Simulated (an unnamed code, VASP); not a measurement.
# How long does r²SCAN take for Ta3Tl?

The system is a crystal of composition Ta3Tl. A run at the r²SCAN level (4 atoms, 8×8×8 k mesh) finished in 3.2 min in VASP, with 1 MPI rank on an Intel Xeon Platinum 8375C (Ice Lake).

Starting cell: 4 atoms, space group Pm-3m, edges of 4.260 Å, angles of 90°, 19.33 Å³ per atom. Relaxation of cell and atoms, run with the unnamed code. Settings: plane waves to 420 eV with PAW; a 12×12×12 k mesh; no spin polarisation; PBE. Result: relaxed volume 19.04 Å³/atom, no gap.

Another cell: 4 atoms, space group Pm-3m, edges of 4.429 Å, angles of 90°, 21.71 Å³ per atom. Single point with fields on a grid, computed with VASP 6.6.1. Settings: plane waves to 550 eV with PAW (Ta_pv, Tl_d); an 8×8×8 k mesh; no spin polarisation. r²SCAN took 3.2 min with 1 MPI rank on an Intel Xeon Platinum 8375C (Ice Lake). Result: no gap, pressure −19.0 GPa.

The time of r²SCAN includes a first step with PBE, which took 48 s.

Each step of the r²SCAN run was launched with `mpirun -np 1 vasp_std > vasp.out`.

Each time is the wall time of a single run on a shared host, where other jobs can slow it. The unnamed code was a development build of December 2026. The results hold for the settings shown, and need not be converged.
